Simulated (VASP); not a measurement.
# How long does r²SCAN take for La2Nb3?

The system is a crystal of composition La2Nb3. A run at the r²SCAN level (5 atoms, 6×6×10 k mesh) needed 23 min in VASP, with 1 MPI rank on an AMD EPYC (Zen 5).

Cell: 5 atoms, space group Cmmm, edges of 6.819, 6.819 and 3.115 Å, angles of 90°, 90° and 117.7°, 25.66 Å³ per atom. Single points with forces and stress, run with VASP 6.6.1. Settings: a 6×6×10 k mesh; no spin polarisation.

| Method | Basis | Gap (eV) | Pressure (GPa) | Largest force (eV/Å) | Wall time | Hardware | Notes |
| --- | --- | --- | --- | --- | --- | --- | --- |
| PBE | PAW (La, Nb_sv), 500 eV | none | −0.1 | 0.009 | 6.2 min | 1 MPI rank, Intel Xeon | also fields on a grid |
| r²SCAN | PAW (La, Nb_sv), 550 eV | none | −0.8 | 0.093 | 23 min | 1 MPI rank, AMD EPYC (Zen 5) |  |

No ratio is drawn from the two times, since the runs differ in hardware and settings. The time of r²SCAN includes a first step with PBE, which took 6.8 min.

Each step of the r²SCAN run was launched with `mpirun -np 1 vasp_std > vasp.out`.

Times are wall-clock times, each measured once on a host shared with other jobs, which makes it rough. Results belong to these settings; their convergence is not shown here.
